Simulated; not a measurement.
# What PBE and PBE0 cost for C14H8N2

C14H8N2 has 24 atoms, and is taken here with a charge of −1 and with spin multiplicity 2. A run at the PBE0-D4/def2-SVP level (264 basis functions) took 11 s, on 4 threads of an Intel Xeon 6975P-C (Granite Rapids). Every run below took under a minute.

Neighbour distances: C–N 1.17 Å, C–C 1.40 to 1.49 Å, C–H 1.10 Å. Single points, run with an electronic-structure code. Settings: def2-SVP (264 functions); unrestricted; no search from other starts. Each one ran with 4 threads of an Intel Xeon 6975P-C (Granite Rapids).

| Method | Energy (hartree) | Wall time | Notes |
| --- | --- | --- | --- |
| PBE-D4 | −646.58050 | 4.9 s | started from an earlier run |
| PBE0-D4 | −646.60830 | 11 s |  |

No ratio is drawn from the two times, since the runs differ in settings. The highest filled level lies above zero in at least one run, where the extra charge is then held only by the finite basis.

The PBE0-D4 run was launched with `dft run in.yaml --threads 4 --pin off --events-out ev --progress --plain --max-ram 6963MiB`.

Times are wall-clock times, each measured once on a host shared with other jobs, which makes it rough. The times of the program are those of a development build of December 2026. Results belong to these settings; their convergence is not shown here.
